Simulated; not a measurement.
# LiW32Se64 at 3 levels of theory: results, times and hardware

The system is a supercell of composition LiW32Se64 with a charge of +1 per cell. A run at the HSE06 level (97 atoms, 1×1×1 shifted k mesh) took 75 s, on one NVIDIA H100 GPU and 4 threads of an AMD EPYC 7R13 (Zen 3), building on an earlier run. Every run below took under five minutes.

Cell: 97 atoms, edges of 13.000, 13.000 and 12.826 Å, angles of 90°, 90° and 120°, 19.35 Å³ per atom. Single points with forces, run with an electronic-structure code. Settings: no spin polarisation. Hardware for each run: one NVIDIA H100 GPU and 4 threads of an AMD EPYC 7R13 (Zen 3).

| Method | Basis | k mesh | Gap (eV) | Largest force (eV/Å) | Wall time | Notes |
| --- | --- | --- | --- | --- | --- | --- |
| PBE | PAW (an earlier set), 420 eV | 2×2×2 shifted | 1.15 | 0.035 | 31 s | started from an earlier run; also populations and analysis of states |
| r²SCAN | PAW (an earlier set), 500 eV | 1×1×1 shifted | 1.41 | 0.380 | 7.1 s |  |
| HSE06 | PAW (an earlier set), 420 eV | 1×1×1 shifted | 1.76 | 0.560 | 75 s | started from an earlier run; also populations and analysis of states |

No ratio to PBE is drawn for r²SCAN or HSE06, since the runs differ in settings.

Each time is the wall time of a single run on a shared host, where other jobs can slow it. Other jobs may have used the GPU too. The times of the program are those of a development build of December 2026. Gaps lie between the cell's highest filled and lowest empty level on the k mesh. The results hold for the settings shown, and need not be converged.
